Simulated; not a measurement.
GaSi2PH6: results and run times by method

GaSi2PH6 has 10 atoms, and is taken here as neutral and with spin multiplicity 1. A run at the r²SCAN-D4/def2-SVP level (116 basis functions) finished in 3.3 s, on 2 threads of an Arm Neoverse V2. Every run below took under ten seconds.

Neighbour distances include: Ga–P 2.64 Å, Ga–Si 2.63 Å, Si–P 2.23 to 2.36 Å, P–H 1.39 Å. Single points, run with an electronic-structure code. Each run used 2 threads of an Arm Neoverse V2.

Method     Basis                     Energy (hartree)  HOMO–LUMO gap (eV)  Wall time  Notes
r²SCAN-D4  def2-SVP (116 functions)  −2848.15314       2.49                3.3 s      no search from other starts
HF         STO-3G (51 functions)     −2812.40153       –                   2.1 s

No ratio is drawn from the two times, since the runs differ in settings.

The r²SCAN-D4/def2-SVP run was launched with:
    dft run input.yaml --threads 2 --pin off --max-ram 4350MiB --events-out events.jsonl --progress --plain --runs-dir runs

Times are wall-clock times, each measured once on a host shared with other jobs, which makes it rough. The program was a development build of December 2026, and later builds may differ in speed. Unless noted, its times include a search for a lower state from other starts. The results hold for the settings shown, and need not be converged.
